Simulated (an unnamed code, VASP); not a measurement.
# Ba31O32: results and run times by method

The system is a supercell of composition Ba31O32 with a charge of −2 per cell. A run at the HSE06 level (63 atoms, 1×1×1 shifted k mesh) needed 36 s in the unnamed code, on one NVIDIA GB300 GPU and 8 threads of an Arm Neoverse V2.

Cell: 63 atoms, edges of 10.981 Å, angles of 90°, 21.02 Å³ per atom. Single point with forces, populations and analysis of states, computed with the unnamed code. Settings: plane waves to 420 eV with PAW; a 1×1×1 shifted k mesh; no spin polarisation; symmetry off. HSE06 took 36 s on one NVIDIA GB300 GPU and 8 threads of an Arm Neoverse V2. Result: gap 3.90 eV, largest force 0.064 eV/Å.

The cell is the same as above. Single point with forces and stress, computed with VASP 6.6.1. Settings: plane waves to 520 eV with PAW (Ba_sv, O); a 1×1×1 shifted k mesh; no spin polarisation; symmetry off; PBEsol. Result: largest force 0.165 eV/Å.

The HSE06 run was launched with `dft run in.yaml --threads 8 --pin off --max-ram 118750MiB --runs-dir r --events-out ev --progress --plain --backend cuda --devices 0,`.

Times are wall-clock times, each measured once on a host shared with other jobs, which makes it rough. Other jobs may have used the GPU too. The times of the unnamed code are those of a development build of December 2026. Gaps lie between the cell's highest filled and lowest empty level on the k mesh. Results belong to these settings; their convergence is not shown here.
